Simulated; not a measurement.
The cost of calculations on Si2H5O

Si2H5O has 8 atoms, and is taken here with a charge of −1 and with spin multiplicity 1. A run at the CCSD(T)/def2-TZVPPD level (221 basis functions) finished in 97 s, on 2 threads of an Arm Neoverse V1.

Neighbour distances: Si–Si 2.19 Å, Si–H 1.50 to 1.54 Å, O–H 0.96 to 0.98 Å. No bond of normal length joins Si2H3 and H2O, which come within 2.88 Å. Single points, computed with an electronic-structure code. Settings: def2-TZVPPD (221 functions). Each one ran with 2 threads of an Arm Neoverse V1.

Method     Energy (hartree)  Correlation energy (hartree)  HOMO–LUMO gap (eV)  Wall time  Notes
PBE-D4     −656.88803        –                             –                   3.2 s
r²SCAN-D4  −657.16679        –                             –                   6.5 s
B3LYP-D4   −657.31946        –                             –                   4.5 s
PBE0-D4    −656.93706        –                             3.85                5.0 s
ωB97M-V    −657.17651        –                             –                   15 s
CCSD(T)    −656.23725        −0.59567                      –                   97 s       11 frozen orbitals

With matching settings and hardware, r²SCAN-D4 took about 2.1 times as long as PBE-D4, ωB97M-V about 4.8 times and CCSD(T) about 31 times.

The CCSD(T) run was launched with:
    dft run in.yaml --threads 2 --pin off --events-out ev --progress --plain --max-ram 4352MiB

Times are wall-clock times, each measured once on a host shared with other jobs, which makes it rough. The times of the program are those of a development build of December 2026. Unless noted, its times include a search for a lower state from other starts. Results belong to these settings; their convergence is not shown here.
